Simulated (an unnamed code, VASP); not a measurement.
KNaBr2: results and run times by method

The system is a crystal of composition KNaBr2. A run at the G₀W₀@PBE level (4 atoms, 4×4×4 k mesh) needed 58 min in VASP, with 1 MPI rank on an AMD EPYC (Zen 5).

Cell: 4 atoms, space group R-3m, edges of 7.752 Å, angles of 33.1°, 30.94 Å³ per atom. Single points, computed with VASP 6.6.1. Settings: no spin polarisation.

Method       Basis                                   k mesh  Gap (eV)  Pressure (GPa)  Largest force (eV/Å)  Wall time  Hardware                                 Notes
PBE          PAW (Br, K_sv, Na_pv), 500 eV           4×4×4   4.26      0.8             0.004                 1.9 min    1 MPI rank, Intel Xeon                   also forces and stress
r²SCAN       PAW (Br, K_sv, Na_pv), 550 eV           4×4×4   4.97      0.0             0.013                 5.5 min    1 MPI rank, Intel Xeon                   also forces and stress
HSE06        PAW (Br, K_sv, Na_pv), 400 eV           4×4×4   5.44      0.4             0.004                 1.7 h      1 MPI rank, AMD EPYC (Zen 5)             also forces and stress
PBE0         PAW (Br, K_sv, Na_pv), 400 eV           4×4×4   6.14      0.3             0.005                 98 min     1 MPI rank, AMD EPYC (Zen 5)             also forces, stress and fields on a grid
G₀W₀@PBE     PAW (Br_GW, K_sv_GW, Na_sv_GW), 500 eV  4×4×4   6.53      –               –                     58 min     1 MPI rank, AMD EPYC (Zen 5)             217 bands; screening to 80 eV; PRECFOCK = Fast
G₀W₀@PBEsol  PAW (Br_GW, K_sv_GW, Na_sv_GW), 500 eV  4×4×4   6.35      –               –                     88 min     1 MPI rank, Intel Xeon (Emerald Rapids)  340 bands; screening to 60 eV; PRECFOCK = Fast
G₀W₀@r²SCAN  PAW (Br_GW, K_sv_GW, Na_sv_GW), 500 eV  2×2×2   6.67      –               –                     22 min     1 MPI rank, Intel Xeon                   87 bands; screening to 200 eV; PRECFOCK = Fast

No ratio to PBE is drawn for the higher levels, since the runs differ in hardware or settings. The 6.53 eV of G₀W₀@PBE is a quasiparticle gap; its starting point has 4.25 eV. The times of r²SCAN, HSE06 and PBE0 include a first step with PBE, which took 80 s, 56 s and 64 s. Of the 22 min for G₀W₀@r²SCAN, the GW step itself took 5.1 min.

The cell is the same as above. Single points, computed with the unnamed code. Settings: no spin polarisation.

Method    Basis        k mesh  Gap (eV)  Pressure (GPa)  Hardware                    Notes
PBE       PAW, 420 eV  8×8×8   4.26      0.8             2 threads, Arm Neoverse V2  also forces, stress and bands on a path
r²SCAN    PAW, 500 eV  6×6×6   4.96      0.0             4 threads, Arm Neoverse N1  also forces, stress and fields on a grid
HSE06     PAW, 420 eV  4×4×4   5.44      0.4             4 threads, Arm Neoverse N1  also forces and stress
G₀W₀@PBE  PAW, 420 eV  4×4×4   6.72      –               2 threads, Arm Neoverse V1  465 empty bands; screening to 140 eV; contour deformation

No ratio to PBE is drawn for r²SCAN, HSE06 or G₀W₀@PBE, since the runs differ in hardware and settings. The 6.72 eV of G₀W₀@PBE is a quasiparticle gap; its starting point has 4.26 eV.

Starting cell: 4 atoms, space group R-3m, edges of 7.842 Å, angles of 33.3°, 32.28 Å³ per atom. Relaxation of cell and atoms, run with VASP 6.6.1. Settings: plane waves to 550 eV with PAW (Br, K_sv, Na_pv); a 6×6×6 k mesh; no spin polarisation. r²SCAN took 52 min with 1 MPI rank on an Intel Xeon (Emerald Rapids). Result: relaxed volume 30.87 Å³/atom, gap 4.97 eV.

The time of r²SCAN includes a first relaxation with PBE, which took 4.7 min.

Each step of the G₀W₀@PBE (VASP) run was launched with:
    mpirun -np 1 vasp_std > vasp.out

Each time is the wall time of a single run on a shared host, where other jobs can slow it. The unnamed code was a development build of December 2026. Gaps are read on the k mesh, which can miss the band edges. The 2×2×2 mesh is coarse, and a denser one would cost more. The results hold for the settings shown, and need not be converged.
